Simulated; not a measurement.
What PBE and PBE0 cost for C9H7CuF6O2

C9H7CuF6O2 has 25 atoms, and is taken here with a charge of +1 and with spin multiplicity 2. A run at the PBE0-D4/def2-TZVP level (614 basis functions) needed 8.0 s, on one NVIDIA H100 GPU and 2 threads of an AMD EPYC 7R13 (Zen 3).

Neighbour distances include: Cu–O 1.96 Å, Cu–C 1.97 Å, C–F 1.35 Å, C–O 1.27 Å. Single points, computed with an electronic-structure code. Settings: def2-TZVP (614 functions); unrestricted; no search from other starts; density fitting. Each run used one NVIDIA H100 GPU and 2 threads of an AMD EPYC 7R13 (Zen 3).

Method   Energy (hartree)  Wall time  Notes
PBE-D4   −2736.03639       5.5 s      started from an earlier run
LC-ωPBE  −2736.48594       7.0 s      started from an earlier run
PBE0-D4  −2736.01018       8.0 s

No ratio to PBE-D4 is drawn for LC-ωPBE or PBE0-D4, because of different settings or a start from an earlier run.

The PBE0-D4 run was launched with:
    dft run in.yaml --threads 2 --pin off --events-out ev --progress --plain --max-ram 31744MiB --backend cuda --devices 0, --max-vram 18GiB

Times are wall-clock times, each measured once on a host shared with other jobs, which makes it rough. Other jobs may have used the GPU too. The program was a development build of December 2026, and later builds may differ in speed. The results hold for the settings shown, and need not be converged.
